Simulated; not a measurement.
# What LDA and CCSD(T) cost for C2H7O2V

C2H7O2V (SMILES [CH3][V]([CH3])(=[O])[OH]) has 12 atoms, and is taken here as neutral and with spin multiplicity 1. A run at the CCSD(T)/def2-TZVPP level (286 basis functions) needed 5.0 min, on 4 threads of an Intel Xeon Platinum 8488C (Sapphire Rapids).

Neighbour distances: V–O 1.55 to 1.77 Å, V–C 2.01 Å, O–H 0.96 Å, C–H 1.09 Å. Single points, run with an electronic-structure code. Each one ran with 4 threads of an Intel Xeon Platinum 8488C (Sapphire Rapids).

| Method | Basis | Energy (hartree) | Correlation energy (hartree) | HOMO–LUMO gap (eV) | Dipole (D) | Wall time | Notes |
| --- | --- | --- | --- | --- | --- | --- | --- |
| LDA | def2-TZVPP (286 functions) | −1171.11026 | – | 3.06 | – | 2.2 s |  |
| BLYP-D4 | def2-TZVPP (286 functions) | −1175.07031 | – | 3.18 | – | 2.4 s |  |
| B97M-V | def2-TZVPP (286 functions) | −1174.78118 | – | 3.83 | – | 8.5 s |  |
| r²SCAN-D4 | def2-TZVPP (286 functions) | −1174.92392 | – | 3.66 | 3.32 | 4.6 s | also forces |
| HSE06-D4 | def2-TZVPP (286 functions) | −1174.55065 | – | 5.07 | – | 3.7 s |  |
| PBE0-D4 | def2-TZVPP (286 functions) | −1174.57065 | – | 5.86 | – | 3.5 s |  |
| ωB97X-V | def2-TZVPP (286 functions) | −1174.81957 | – | 10.70 | – | 11 s |  |
| B2PLYP | def2-TZVPP (286 functions) | −1174.72881 | – | – | – | 9.5 s | 9 frozen orbitals |
| MP2 | def2-QZVPP (531 functions) | −1174.06093 | −1.58734 | – | – | 36 s | 9 frozen orbitals |
| RPA@PBE | def2-TZVPP (286 functions) | −1174.54664 | −2.21041 | – | – | 8.5 s | 9 frozen orbitals |
| CCSD(T) | def2-TZVPP (286 functions) | −1173.97250 | −1.52692 | – | – | 5.0 min | 9 frozen orbitals |

On like hardware and at like settings, B2PLYP/def2-TZVPP took about 4.3 times as long as LDA/def2-TZVPP, RPA@PBE/def2-TZVPP about 3.9 times and CCSD(T)/def2-TZVPP about 130 times. No ratio to LDA/def2-TZVPP is drawn for r²SCAN-D4/def2-TZVPP or MP2/def2-QZVPP, since the runs differ in settings.

The CCSD(T)/def2-TZVPP run was launched with `dft run in.yaml --threads 4 --pin off --events-out ev --progress --plain --max-ram 11315MiB`.

Times are wall-clock times, each measured once on a host shared with other jobs, which makes it rough. The times of the program are those of a development build of December 2026. Unless noted, its times include a search for a lower state from other starts. Results belong to these settings; their convergence is not shown here.
